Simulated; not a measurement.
# Timings for C10: LDA, CCSD(T) and more

C10 has 10 atoms, and is taken here as neutral and with spin multiplicity 1. A run at the CCSD(T)/def2-SVP level (140 basis functions) finished in 37 s, on 4 threads of an Arm Neoverse V2, building on an earlier run.

Neighbour distances: C–C 1.31 Å. Single points, run with an electronic-structure code. Settings: no search from other starts; started from an earlier run. Each run used 4 threads of an Arm Neoverse V2.

| Method | Basis | Energy (hartree) | Correlation energy (hartree) | HOMO–LUMO gap (eV) | Wall time | Notes |
| --- | --- | --- | --- | --- | --- | --- |
| LDA | def2-TZVP (310 functions) | −377.36072 | – | 3.62 | 2.5 s |  |
| BLYP-D4 | def2-TZVP (310 functions) | −380.75764 | – | 3.61 | 4.3 s |  |
| r²SCAN-D4 | def2-TZVP (310 functions) | −380.59514 | – | 3.98 | 9.0 s | also forces |
| HF | 6-31G (90 functions) | −378.07897 | – | 10.65 | 0.86 s |  |
| B3LYP-D4 | def2-TZVP (310 functions) | −380.82506 | – | 4.97 | 6.5 s |  |
| CAM-B3LYP-D4 | def2-TZVP (310 functions) | −380.56819 | – | 7.42 | 7.0 s |  |
| PBE0-D4 | def2-TZVP (310 functions) | −380.33604 | – | 5.35 | 9.0 s |  |
| MP2 | def2-TZVP (310 functions) | −379.83856 | −1.49812 | – | 23 s | 10 frozen orbitals |
| RPA@PBE | def2-TZVP (310 functions) | −380.50832 | −2.26124 | – | 13 s | 10 frozen orbitals |
| CCSD(T) | def2-SVP (140 functions) | −379.27939 | −1.35706 | – | 37 s | 10 frozen orbitals |

No ratio to LDA/def2-TZVP is drawn for the higher levels, because of different settings or a start from an earlier run.

The CCSD(T)/def2-SVP run was launched with `dft run in.yaml --threads 4 --pin off --events-out ev --progress --plain --max-ram 8704MiB`.

Times are wall-clock times, each measured once on a host shared with other jobs, which makes it rough. The times of the program are those of a development build of December 2026. Results belong to these settings; their convergence is not shown here.
